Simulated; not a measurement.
# Timings for CCdN: PBE, B2PLYP and more

CCdN (SMILES N#[C][Cd]) has 3 atoms, and is taken here as neutral and with spin multiplicity 2. A geometry optimisation at the B2PLYP/def2-TZVPP level (118 basis functions) took 41 s, on 2 threads of an Arm Neoverse V1. Every run below took under a minute.

Neighbour distances at the start: Cd–C 2.15 Å, C–N 1.16 Å. Geometry optimisations, run with an electronic-structure code. Settings: def2-TZVPP (118 functions); unrestricted; core potential. Each run used 2 threads of an Arm Neoverse V1.
- PBE-D4: 11 s; energy −260.50639 hartree, dipole 4.68 D
- r²SCAN-D4: 24 s; energy −260.61461 hartree, dipole 4.86 D
- B3LYP-D4: 11 s; energy −260.67273 hartree, dipole 5.15 D
- B2PLYP (2 frozen orbitals): 41 s; energy −260.46354 hartree

No ratio to PBE-D4 is drawn for r²SCAN-D4, B3LYP-D4 or B2PLYP, because of possibly different numbers of steps.

The B2PLYP run was launched with `dft run input.yaml --threads 2 --pin off --max-ram 5120MiB --backend cpu --events-out ev --progress --plain --runs-dir out`.

Each time is the wall time of a single run on a shared host, where other jobs can slow it. The program was a development build of December 2026, and later builds may differ in speed. Unless noted, its times include a search for a lower state from other starts. Results belong to these settings; their convergence is not shown here.
